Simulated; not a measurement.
# CH2PZn at 4 levels of theory: results, times and hardware

CH2PZn (SMILES [P]=[CH][ZnH]) has 5 atoms, and is taken here as neutral and with spin multiplicity 2. A run at the CCSD(T)/def2-SVP level (73 basis functions) took 14 s, on 1 thread of an Arm Neoverse V2. Every run below took under a minute.

Neighbour distances: Zn–C 1.91 Å, C–P 1.66 Å, Zn–H 1.54 Å, C–H 1.09 Å. Single points, computed with an electronic-structure code. Settings: unrestricted. Each one ran with 1 thread of an Arm Neoverse V2.

| Method | Basis | Energy (hartree) | Correlation energy (hartree) | Dipole (D) | Wall time | Notes |
| --- | --- | --- | --- | --- | --- | --- |
| PBE0 | def2-TZVPD (149 functions) | −2159.57594 | – | 1.18 | 12 s | also forces |
| MP2 | def2-TZVPP (165 functions) | −2158.64258 | −1.11016 | – | 50 s | 11 frozen orbitals |
| CCSD(T) | def2-SVP (73 functions) | −2157.74621 | −0.62058 | – | 14 s | 11 frozen orbitals |

No ratio to PBE0/def2-TZVPD is drawn for MP2/def2-TZVPP or CCSD(T)/def2-SVP, since the runs differ in settings. ⟨S²⟩ of the unrestricted determinant reaches 1.12, against 0.75 for a pure spin state.

Another geometry was used too. Neighbour distances: Zn–C 1.99 Å, C–P 1.64 Å, Zn–H 1.52 Å, C–H 1.08 Å. Single point, computed with an electronic-structure code. Settings: def2-SVP (73 functions); unrestricted; no search from other starts. r²SCAN-D4 took 3.9 s on 1 thread of an Arm Neoverse V2. Result: energy −2159.51674 hartree.

The CCSD(T)/def2-SVP run was launched with `dft run input.yaml --threads 1 --pin off --max-ram 2610MiB --events-out events.jsonl --progress --plain --runs-dir runs`.

Times are wall-clock times, each measured once on a host shared with other jobs, which makes it rough. The times of the program are those of a development build of December 2026. Unless noted, its times include a search for a lower state from other starts. The results hold for the settings shown, and need not be converged.
